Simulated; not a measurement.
# NaVS2: results and run times by method

The system is a crystal of composition NaVS2. A relaxation of cell and atoms at the r²SCAN level (4 atoms, 11×11×11 k mesh) finished in 46 s, on 2 threads of an AMD EPYC 9B45 (Zen 5).

Starting cell: 4 atoms, space group R-3m, edges of 6.787 Å, angles of 30.7°, 18.12 Å³ per atom. Relaxations of cell and atoms, computed with an electronic-structure code. Settings: spin-polarised.
- PBE (plane waves to 420 eV with PAW; 18×18×18 mesh; also populations): 6.5 min on 1 thread of a virtual AMD Turin (Zen 5); relaxed volume 18.21 Å³/atom, no gap, net moment 2.00 μB
- r²SCAN (plane waves to 500 eV with PAW; 11×11×11 mesh; also fields on a grid): 46 s on 2 threads of an AMD EPYC 9B45 (Zen 5); relaxed volume 18.14 Å³/atom, gap 0.26 eV, net moment 2.00 μB

No cost ratio is given, since the runs differ in hardware and settings.

The r²SCAN run was launched with `dft run input.yaml --threads 2 --pin off --max-ram 5120MiB --backend cpu --events-out ev --progress --plain --runs-dir out`.

Times are wall-clock times, each measured once on a shared host, where other jobs can slow it. The times of the program are those of a development build of December 2026. With spin, its times can include a search for a lower state. Gaps are read on the k mesh, which can miss the band edges. Results belong to these settings; their convergence is not shown here.
